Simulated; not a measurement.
# Pt2Te3 at 7 levels of theory: results, times and hardware

Pt2Te3 has 5 atoms, and is taken here as neutral and with spin multiplicity 1. A run at the MP2/def2-TZVP level (230 basis functions) finished in 77 s, on 4 threads of an Intel Xeon at 2.5 GHz, building on an earlier run. Every run below took under five minutes.

Neighbour distances: Pt–Pt 2.54 Å, Pt–Te 2.45 to 2.52 Å, Te–Te 2.76 Å. Single points, run with an electronic-structure code. Settings: def2-TZVP (230 functions); no search from other starts; core potential; started from an earlier run. Hardware for each run: 4 threads of an Intel Xeon at 2.5 GHz.

| Method | Energy (hartree) | Correlation energy (hartree) | HOMO–LUMO gap (eV) | Dipole (D) | Wall time | Notes |
| --- | --- | --- | --- | --- | --- | --- |
| PBE-D4 | −1043.04635 | – | 0.16 | 2.33 | 9.5 s | also forces |
| B97M-V | −1042.84754 | – | 0.26 | – | 27 s |  |
| r²SCAN-D4 | −1043.36303 | – | 0.22 | – | 16 s |  |
| HSE06-D4 | −1042.93590 | – | 0.54 | – | 16 s |  |
| PBE0-D4 | −1042.93686 | – | 1.18 | – | 24 s |  |
| r²SCAN0-D4 | −1043.10737 | – | 1.21 | – | 23 s |  |
| MP2 | −1040.26147 | −2.38316 | – | – | 77 s | 12 frozen orbitals |

No ratio to PBE-D4 is drawn for the higher levels, since the runs differ in settings.

The MP2 run was launched with `dft run in.yaml --threads 4 --pin off --events-out ev --progress --plain --max-ram 4787MiB`.

Each time is the wall time of a single run on a shared host, where other jobs can slow it. The times of the program are those of a development build of December 2026. Results belong to these settings; their convergence is not shown here.
